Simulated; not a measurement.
# K6H5: results and run times by method

K6H5 has 11 atoms, and is taken here with a charge of +1 and with spin multiplicity 1. A run at the CCSD(T)/def2-SVP level (169 basis functions) needed 77 s, on 4 threads of an Arm Neoverse V1, building on an earlier run.

Neighbour distances: K–K 3.99 to 4.89 Å, K–H 2.42 to 2.92 Å. Single points, computed with an electronic-structure code. Settings: no search from other starts; started from an earlier run. Hardware for each run: 4 threads of an Arm Neoverse V1.

| Method | Basis | Energy (hartree) | Correlation energy (hartree) | HOMO–LUMO gap (eV) | Wall time | Notes |
| --- | --- | --- | --- | --- | --- | --- |
| LDA | def2-TZVP (228 functions) | −3591.93205 | – | 3.02 | 3.2 s |  |
| revPBE-D4 | def2-TZVP (228 functions) | −3601.83346 | – | 2.82 | 6.0 s |  |
| B97M-V | def2-TZVP (228 functions) | −3601.55557 | – | 3.35 | 32 s |  |
| r²SCAN-D4 | def2-TZVP (228 functions) | −3602.20168 | – | 3.73 | 15 s |  |
| PBE0-D4 | def2-TZVP (228 functions) | −3601.39778 | – | 4.42 | 12 s |  |
| MP2 | def2-TZVP (228 functions) | −3598.77108 | −1.04871 | – | 7.5 s | 30 frozen orbitals |
| CCSD(T) | def2-SVP (169 functions) | −3597.70901 | −0.44531 | – | 77 s | 30 frozen orbitals |

No ratio to LDA/def2-TZVP is drawn for the higher levels, because of different settings or a start from an earlier run.

The CCSD(T)/def2-SVP run was launched with `dft run in.yaml --threads 4 --pin off --events-out ev --progress --plain --max-ram 4787MiB`.

Each time is the wall time of a single run on a shared host, where other jobs can slow it. The times of the program are those of a development build of December 2026. The results hold for the settings shown, and need not be converged.
